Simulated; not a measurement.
# Timings for C4H5FN2: r²SCAN, CCSD(T) and more

C4H5FN2 (SMILES Cc1ncc(F)[nH]1) has 12 atoms, and is taken here as neutral and with spin multiplicity 1. A run at the CCSD(T)/def2-SVP level (123 basis functions) took 28 s, on 2 threads of an Arm Neoverse V1.

Neighbour distances include: C–F 1.32 Å, C–N 1.31 to 1.37 Å, C–C 1.37 to 1.49 Å, N–H 1.01 Å. Single points, run with an electronic-structure code. Each one ran with 2 threads of an Arm Neoverse V1.

| Method | Basis | Energy (hartree) | Correlation energy (hartree) | Wall time | Notes |
| --- | --- | --- | --- | --- | --- |
| MP2 | def2-TZVPP (287 functions) | −364.13484 | −1.28888 | 10 s | 7 frozen orbitals |
| CCSD(T) | def2-SVP (123 functions) | −363.53445 | −1.10829 | 28 s | 7 frozen orbitals |

No ratio is drawn from the two times, since the runs differ in settings.

Another geometry was used too. Neighbour distances include: C–F 1.33 Å, C–N 1.30 to 1.37 Å, C–C 1.36 to 1.48 Å, N–H 1.01 Å. Single point, run with an electronic-structure code. Settings: def2-SVP (123 functions); no search from other starts. r²SCAN-D4 took 2.5 s on 2 threads of an Arm Neoverse V1. Result: energy −364.30805 hartree, HOMO–LUMO gap 5.55 eV.

The CCSD(T)/def2-SVP run was launched with `dft run input.yaml --threads 2 --pin off --max-ram 5220MiB --events-out events.jsonl --progress --plain --runs-dir runs`.

Each time is the wall time of a single run on a shared host, where other jobs can slow it. The times of the program are those of a development build of December 2026. Unless noted, its times include a search for a lower state from other starts. Results belong to these settings; their convergence is not shown here.
